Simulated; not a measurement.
Timings for C2FO2: r²SCAN, MP2 and more

C2FO2 (SMILES O=[C]C(=O)F) has 5 atoms, and is taken here as neutral and with spin multiplicity 2. A run at the MP2/def2-TZVPP level (155 basis functions) took 24 s, on 1 thread of an AMD EPYC (Zen 3). Every run below took under a minute.

Neighbour distances: C–F 1.34 Å, C–O 1.17 to 1.19 Å, C–C 1.47 Å. Single points, run with an electronic-structure code. Settings: unrestricted. Each one ran with 1 thread of an AMD EPYC (Zen 3).

Method   Basis                       Energy (hartree)  Correlation energy (hartree)  Dipole (D)  Wall time  Notes
PBE0     def2-TZVPD (194 functions)  −326.23237        –                             1.07        23 s       also forces
MP2      def2-TZVPP (155 functions)  −325.95571        −0.97933                      –           24 s       5 frozen orbitals
CCSD(T)  def2-SVP (70 functions)     −325.38775        −0.81114                      –           49 s       5 frozen orbitals

No ratio to PBE0/def2-TZVPD is drawn for MP2/def2-TZVPP or CCSD(T)/def2-SVP, since the runs differ in settings.

Another geometry was used too. Neighbour distances: C–F 1.37 Å, C–O 1.16 to 1.21 Å, C–C 1.38 Å. Single point, run with an electronic-structure code. Settings: def2-SVP (70 functions); unrestricted; no search from other starts. r²SCAN-D4 took 6.3 s on 1 thread of an AMD EPYC (Zen 3). Result: energy −326.02630 hartree.

The MP2/def2-TZVPP run was launched with:
    dft run input.yaml --threads 1 --pin off --max-ram 2610MiB --events-out events.jsonl --progress --plain --runs-dir runs

Times are wall-clock times, each measured once on a host shared with other jobs, which makes it rough. The program was a development build of December 2026, and later builds may differ in speed. Unless noted, its times include a search for a lower state from other starts. The results hold for the settings shown, and need not be converged.
